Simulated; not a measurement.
# C2H5AlClFSi at 11 levels of theory: results, times and hardware

C2H5AlClFSi has 11 atoms, and is taken here as neutral and with spin multiplicity 1. A run at the CCSD(T)/def2-TZVPP level (289 basis functions) needed 6.4 min, on 4 threads of an Arm Neoverse V1.

Neighbour distances include: Al–Cl 2.61 Å, Al–Si 2.45 Å, C–Cl 1.79 Å, Al–F 1.66 Å. Single points, computed with an electronic-structure code. Each run used 4 threads of an Arm Neoverse V1.

| Method | Basis | Energy (hartree) | Correlation energy (hartree) | HOMO–LUMO gap (eV) | Dipole (D) | Wall time | Notes |
| --- | --- | --- | --- | --- | --- | --- | --- |
| LDA | def2-TZVPP (289 functions) | −1166.26782 | – | 3.97 | – | 2.0 s |  |
| revPBE-D4 | def2-TZVPP (289 functions) | −1171.11464 | – | 4.13 | – | 3.3 s |  |
| B97M-V | def2-TZVPP (289 functions) | −1171.05844 | – | 4.53 | – | 15 s |  |
| r²SCAN-D4 | def2-TZVPP (289 functions) | −1171.17208 | – | 4.50 | 3.35 | 8.0 s | also forces |
| BHLYP-D4 | def2-TZVPP (289 functions) | −1171.27093 | – | 8.18 | – | 6.0 s |  |
| HSE06-D4 | def2-TZVPP (289 functions) | −1170.73967 | – | 5.34 | – | 6.0 s |  |
| PBE0-D4 | def2-TZVPP (289 functions) | −1170.76934 | – | 6.11 | – | 6.0 s |  |
| B2PLYP | def2-TZVPP (289 functions) | −1170.84925 | – | – | – | 10 s | 18 frozen orbitals |
| MP2 | def2-QZVPP (531 functions) | −1169.66772 | −1.04126 | – | – | 39 s | 18 frozen orbitals |
| RPA@PBE | def2-TZVPP (289 functions) | −1170.10805 | −1.59778 | – | – | 9.0 s | 18 frozen orbitals |
| CCSD(T) | def2-TZVPP (289 functions) | −1169.64734 | −1.05798 | – | – | 6.4 min | 18 frozen orbitals |

On like hardware and at like settings, B2PLYP/def2-TZVPP took about 5.0 times as long as LDA/def2-TZVPP, RPA@PBE/def2-TZVPP about 4.5 times and CCSD(T)/def2-TZVPP about 190 times. No ratio to LDA/def2-TZVPP is drawn for r²SCAN-D4/def2-TZVPP or MP2/def2-QZVPP, since the runs differ in settings.

The CCSD(T)/def2-TZVPP run was launched with `dft run in.yaml --threads 4 --pin off --events-out ev --progress --plain --max-ram 10444MiB`.

Times are wall-clock times, each measured once on a host shared with other jobs, which makes it rough. The times of the program are those of a development build of December 2026. Unless noted, its times include a search for a lower state from other starts. The results hold for the settings shown, and need not be converged.
